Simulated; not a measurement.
Timings for C6H7Ga: PBE, CCSD(T) and more

C6H7Ga has 14 atoms, and is taken here as neutral and with spin multiplicity 1. A run at the CCSD(T)/def2-SVP level (151 basis functions) finished in 21 s, on 4 threads of an Intel Xeon at 2.6 GHz, building on an earlier run. Every run below took under a minute.

Neighbour distances: Ga–C 2.46 Å, C–C 1.43 to 1.50 Å, C–H 1.10 to 1.11 Å. Single points, run with an electronic-structure code. Each one ran with 4 threads of an Intel Xeon at 2.6 GHz.

Method      Basis                      Energy (hartree)  Correlation energy (hartree)  HOMO–LUMO gap (eV)  Dipole (D)  Wall time  Notes
PBE-D4      def2-TZVP (276 functions)  −2157.21526       –                             4.68                0.36        3.3 s      no search from other starts; started from an earlier run; also forces
B97M-V      def2-TZVP (276 functions)  −2157.43663       –                             4.90                –           10 s       no search from other starts; started from an earlier run
r²SCAN-D4   def2-TZVP (276 functions)  −2157.65103       –                             5.10                –           4.8 s      no search from other starts; started from an earlier run
HF          STO-3G (55 functions)      −2129.30957       –                             11.90               –           0.60 s     no search from other starts
B3LYP-D4    def2-TZVP (276 functions)  −2157.87586       –                             5.88                –           4.3 s      no search from other starts; started from an earlier run
PBE0-D4     def2-TZVP (276 functions)  −2157.27692       –                             6.34                –           4.1 s      no search from other starts; started from an earlier run
r²SCANh-D4  def2-TZVP (276 functions)  −2157.63037       –                             5.71                –           6.5 s      no search from other starts; started from an earlier run
PBE-QIDH    def2-SVPD (214 functions)  −2156.35352       –                             –                   –           7.0 s      15 frozen orbitals
MP2         def2-TZVP (276 functions)  −2155.79231       −1.18278                      –                   –           5.5 s      15 frozen orbitals; no search from other starts; started from an earlier run
CCSD(T)     def2-SVP (151 functions)   −2155.20566       −1.09249                      –                   –           21 s       15 frozen orbitals; no search from other starts; started from an earlier run

No ratio to PBE-D4/def2-TZVP is drawn for the higher levels, since the runs differ in settings.

The CCSD(T)/def2-SVP run was launched with:
    dft run in.yaml --threads 4 --pin off --events-out ev --progress --plain --max-ram 4787MiB

Each time is the wall time of a single run on a host shared with other jobs, which makes it rough. The program was a development build of December 2026, and later builds may differ in speed. Unless noted, its times include a search for a lower state from other starts. The results hold for the settings shown, and need not be converged.
